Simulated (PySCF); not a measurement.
# C5H9AsO at 2 levels of theory: results, times and hardware

C5H9AsO (SMILES O=CC1CCC[AsH]1) has 16 atoms, and is taken here as neutral and with spin multiplicity 1. An NMR calculation at the PBE0/pcSseg-1 level (188 basis functions) took 43 s in PySCF, on 1 thread of an Intel Xeon Platinum 8488C (Sapphire Rapids). Every run below took under a minute.

Neighbour distances include: C–As 1.98 to 2.04 Å, C–O 1.20 Å, C–C 1.48 to 1.53 Å, As–H 1.51 Å. NMR calculations with field gradients, computed with PySCF 2.14.0 (with in-house routines). Settings: pcSseg-1 (188 functions); density fitting. Hardware for each run: 1 thread of an Intel Xeon Platinum 8488C (Sapphire Rapids).

| Method | Mean C shielding (ppm) | Mean H shielding (ppm) | HOMO–LUMO gap (eV) | Wall time | Notes |
| --- | --- | --- | --- | --- | --- |
| LDA | 107.0 | 27.84 | 3.79 | 47 s | also a triplet excitation |
| PBE0 | 115.3 | 28.50 | 6.42 | 43 s | also fields on a grid |

No cost ratio is given, since the runs differ in settings.

Each time is the wall time of a single run on a host shared with other jobs, which makes it rough. The results hold for the settings shown, and need not be converged.
